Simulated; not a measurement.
# Timings for C4H6GeO: r²SCAN, CCSD(T) and more

C4H6GeO (SMILES C#C[CH]([GeH3])C=O) has 12 atoms, and is taken here as neutral and with spin multiplicity 1. A run at the CCSD(T)/def2-SVP level (132 basis functions) finished in 12 s, on 2 threads of an Intel Xeon 6975P-C (Granite Rapids). Every run below took under a minute.

Neighbour distances include: Ge–C 2.01 Å, C–O 1.20 Å, C–C 1.21 to 1.51 Å, Ge–H 1.53 to 1.54 Å. Single points, computed with an electronic-structure code. Each run used 2 threads of an Intel Xeon 6975P-C (Granite Rapids).
- MP2 (def2-TZVPP, 287 functions; 14 frozen orbitals): 6.9 s; energy −2306.31317 hartree, correlation energy −1.11699 hartree
- CCSD(T) (def2-SVP, 132 functions; 14 frozen orbitals): 12 s; energy −2305.67197 hartree, correlation energy −1.00404 hartree

No ratio is drawn from the two times, since the runs differ in settings.

Another geometry was used too. Neighbour distances include: Ge–C 2.01 Å, C–O 1.20 Å, C–C 1.20 to 1.49 Å, Ge–H 1.48 to 1.50 Å. Single point, computed with an electronic-structure code. Settings: def2-SVP (132 functions); no search from other starts. r²SCAN-D4 took 1.5 s on 2 threads of an Intel Xeon 6975P-C (Granite Rapids). Result: energy −2307.58673 hartree, HOMO–LUMO gap 4.21 eV.

The CCSD(T)/def2-SVP run was launched with `dft run input.yaml --threads 2 --pin off --max-ram 5220MiB --events-out events.jsonl --progress --plain --runs-dir runs`.

Times are wall-clock times, each measured once on a shared host, where other jobs can slow it. The times of the program are those of a development build of December 2026. Unless noted, its times include a search for a lower state from other starts. The results hold for the settings shown, and need not be converged.
